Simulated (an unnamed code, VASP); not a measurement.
# Rh7: PBEsol and r²SCAN

The system is a slab of composition Rh7. A relaxation of the atoms at the r²SCAN level (7 atoms, 13×13×1 k mesh) took 3.2 min in the unnamed code, on 2 threads of an Intel Xeon Platinum 8175M (Skylake).

Starting cell: 7 atoms, edges of 2.687, 2.687 and 26.400 Å, angles of 90°. Relaxation of the atoms, computed with the unnamed code. Further output: fields on a grid. Settings: plane waves to 500 eV with PAW; a 13×13×1 k mesh; no spin polarisation. r²SCAN took 3.2 min on 2 threads of an Intel Xeon Platinum 8175M (Skylake). Result: no gap.

Another structure of this composition, at the start: 7 atoms, edges of 2.673, 2.673 and 29.093 Å, angles of 90°, 90° and 60°. Relaxation of the atoms, computed with VASP 6.6.1. Settings: plane waves to 520 eV with PAW (Rh_pv); a 14×14×1 k mesh; no spin polarisation; PBEsol. Result: no gap.

The r²SCAN run was launched with `dft run input.yaml --threads 2 --pin off --max-ram 5120MiB --backend cpu --events-out ev --progress --plain --runs-dir out`.

Each time is the wall time of a single run on a host shared with other jobs, which makes it rough. The times of the unnamed code are those of a development build of December 2026. The results hold for the settings shown, and need not be converged.
